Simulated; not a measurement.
# The cost of calculations on Al3F9

Al3F9 has 12 atoms, and is taken here with a charge of +1 and with spin multiplicity 2. A run at the PBE0-D4/def2-TZVP level (390 basis functions) took 26 s, on 4 threads of an Intel Xeon 6975P-C (Granite Rapids). Every run below took under a minute.

Neighbour distances: Al–F 1.64 to 1.79 Å. Single points, run with an electronic-structure code. Settings: def2-TZVP (390 functions); unrestricted; no search from other starts. Hardware for each run: 4 threads of an Intel Xeon 6975P-C (Granite Rapids).
- PBE-D4 (started from an earlier run): 10 s; energy −1625.42565 hartree
- LC-ωPBE (started from an earlier run): 29 s; energy −1625.84848 hartree
- PBE0-D4: 26 s; energy −1625.44157 hartree

No ratio to PBE-D4 is drawn for LC-ωPBE or PBE0-D4, because of different settings or a start from an earlier run.

The PBE0-D4 run was launched with `dft run in.yaml --threads 4 --pin off --events-out ev --progress --plain --max-ram 6963MiB`.

Times are wall-clock times, each measured once on a host shared with other jobs, which makes it rough. The program was a development build of December 2026, and later builds may differ in speed. The results hold for the settings shown, and need not be converged.
